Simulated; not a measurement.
How long does r²SCAN take for Rb3TlF6?

The system is a crystal of composition Rb3TlF6. A run at the r²SCAN level (10 atoms, 6×6×6 k mesh) took 57 s, on 2 threads of an AMD EPYC 7R43 (Zen 3). Every run below took under a minute.

Cell: 10 atoms, space group Fm-3m, edges of 6.718 Å, angles of 60°, 21.44 Å³ per atom. Single points with forces and stress, run with an electronic-structure code. Settings: no spin polarisation.

Method  Basis        k mesh  Gap (eV)  Pressure (GPa)  Largest force (eV/Å)  Wall time  Hardware                          Notes
PBE     PAW, 420 eV  4×4×4   3.79      2.3             0.212                 4.4 s      1 thread, Arm Neoverse V2
r²SCAN  PAW, 500 eV  6×6×6   4.36      0.1             0.074                 57 s       2 threads, AMD EPYC 7R43 (Zen 3)  also Bader charges and fields on a grid

No ratio is drawn from the two times, since the runs differ in hardware and settings.

Starting cell: 10 atoms, space group Fm-3m, edges of 6.723 Å, angles of 60°, 21.48 Å³ per atom. Relaxation of cell and atoms, run with an electronic-structure code. Settings: plane waves to 500 eV with PAW; a 4×4×4 k mesh; no spin polarisation. r²SCAN+rVV10 took 31 s on 4 threads of an Intel Xeon at 2.7 GHz. Result: relaxed volume 21.09 Å³/atom, gap 4.36 eV.

The r²SCAN run was launched with:
    dft run input.yaml --threads 2 --pin off --max-ram 4096MiB --backend cpu --events-out ev --progress --plain --runs-dir out

Each time is the wall time of a single run on a host shared with other jobs, which makes it rough. The program was a development build of December 2026, and later builds may differ in speed. Gaps are read on the k mesh, which can miss the band edges. The results hold for the settings shown, and need not be converged.
